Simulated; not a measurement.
# Timings for Al9As9H24: PBE and PBE0

Al9As9H24 has 42 atoms, and is taken here with a charge of +1 and with spin multiplicity 2. A run at the PBE0-D4/def2-TZVP level (909 basis functions) needed 74 s, on one NVIDIA H100 GPU and 4 threads of an AMD EPYC 7R13 (Zen 3). Every run below took under five minutes.

Neighbour distances: Al–As 2.48 to 2.57 Å, As–H 1.53 Å, Al–H 1.60 Å. Single points, run with an electronic-structure code. Settings: def2-TZVP (909 functions); unrestricted; no search from other starts; density fitting. Hardware for each run: one NVIDIA H100 GPU and 4 threads of an AMD EPYC 7R13 (Zen 3).
- PBE-D4 (started from an earlier run): 27 s; energy −22315.26145 hartree
- PBE0-D4: 74 s; energy −22316.07830 hartree

No cost ratio is given, since the runs differ in settings.

The PBE0-D4 run was launched with `dft run in.yaml --threads 4 --pin off --events-out ev --progress --plain --max-ram 66560MiB --backend cuda --devices 0, --max-vram 37GiB`.

Times are wall-clock times, each measured once on a shared host, where other jobs can slow it. Other jobs may have used the GPU too. The times of the program are those of a development build of December 2026. Results belong to these settings; their convergence is not shown here.
